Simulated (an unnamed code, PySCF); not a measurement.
# The cost of calculations on BNH2BrF

BNH2BrF has 6 atoms, and is taken here as neutral and with spin multiplicity 1. A run at the CCSD(T)/def2-TZVPP level (169 basis functions) needed 35 s in the unnamed code, on 4 threads of an Arm Neoverse V1. Every run below took under five minutes.

Neighbour distances: B–F 1.27 Å, B–N 1.29 Å, Br–H 1.64 Å, N–H 1.00 Å. No bond of normal length joins BNHF and HBr, which come within 1.37 Å. The geometry comes from a search for a transition state. Single points, run with the unnamed code. Hardware for each run: 4 threads of an Arm Neoverse V1.

| Method | Basis | Energy (hartree) | Correlation energy (hartree) | HOMO–LUMO gap (eV) | Wall time | Notes |
| --- | --- | --- | --- | --- | --- | --- |
| LDA | def2-TZVPP (169 functions) | −2750.00916 | – | – | 0.60 s |  |
| PBE-D4 | def2-TZVPP (169 functions) | −2754.34400 | – | – | 1.0 s |  |
| B97M-V | def2-TZVPP (169 functions) | −2754.42419 | – | – | 4.3 s |  |
| r²SCAN-D4 | def2-TZVPP (169 functions) | −2754.82342 | – | – | 2.3 s |  |
| HF | STO-3G (35 functions) | −2721.95221 | – | – | 0.10 s |  |
| B3LYP-D4 | def2-TZVPP (169 functions) | −2754.96506 | – | – | 1.4 s |  |
| PBE0-D4 | def2-TZVPP (169 functions) | −2754.43313 | – | 6.82 | 1.4 s |  |
| ωB97M-V | def2-TZVPP (169 functions) | −2754.72302 | – | – | 4.5 s |  |
| PBE-QIDH | def2-TZVPP (169 functions) | −2754.09440 | – | – | 2.6 s | 12 frozen orbitals |
| MP2 | def2-QZVPP (320 functions) | −2753.52652 | −1.20739 | – | 8.5 s | 12 frozen orbitals |
| RPA@PBE | def2-TZVPP (169 functions) | −2753.48748 | −1.27761 | – | 2.3 s | 12 frozen orbitals |
| CCSD(T) | def2-TZVPP (169 functions) | −2753.14535 | −0.88404 | – | 35 s | 12 frozen orbitals |

On like hardware and at like settings, PBE-QIDH/def2-TZVPP took about 2.6 times as long as PBE-D4/def2-TZVPP, RPA@PBE/def2-TZVPP about 2.3 times and CCSD(T)/def2-TZVPP about 35 times. No ratio to PBE-D4/def2-TZVPP is drawn for MP2/def2-QZVPP, since the runs differ in settings.

Another geometry was used too. Neighbour distances: B–Br 1.93 Å, B–F 1.33 Å, B–N 1.39 Å, N–H 1.00 to 1.01 Å. Single points with forces, run with PySCF 2.14.0. Hardware for each run: 1 thread of an Arm Neoverse V1.

| Method | Basis | Energy (hartree) | HOMO–LUMO gap (eV) | Dipole (D) |
| --- | --- | --- | --- | --- |
| PBE | 3-21G (53 functions) | −2740.98225 | 6.95 | 3.33 |
| TPSS | def2-TZVP (153 functions) | −2754.95418 | 6.97 | 2.88 |
| HF | def2-SVPD (120 functions) | −2751.86754 | 13.15 | 2.95 |
| M06-2X | def2-SVPD (120 functions) | −2754.49864 | 9.78 | 2.94 |

The CCSD(T)/def2-TZVPP run was launched with `dft run in.yaml --threads 4 --pin off --events-out ev --progress --plain --max-ram 9574MiB`.

Each time is the wall time of a single run on a shared host, where other jobs can slow it. The times of the unnamed code are those of a development build of December 2026. Unless noted, its times include a search for a lower state from other starts. The results hold for the settings shown, and need not be converged.
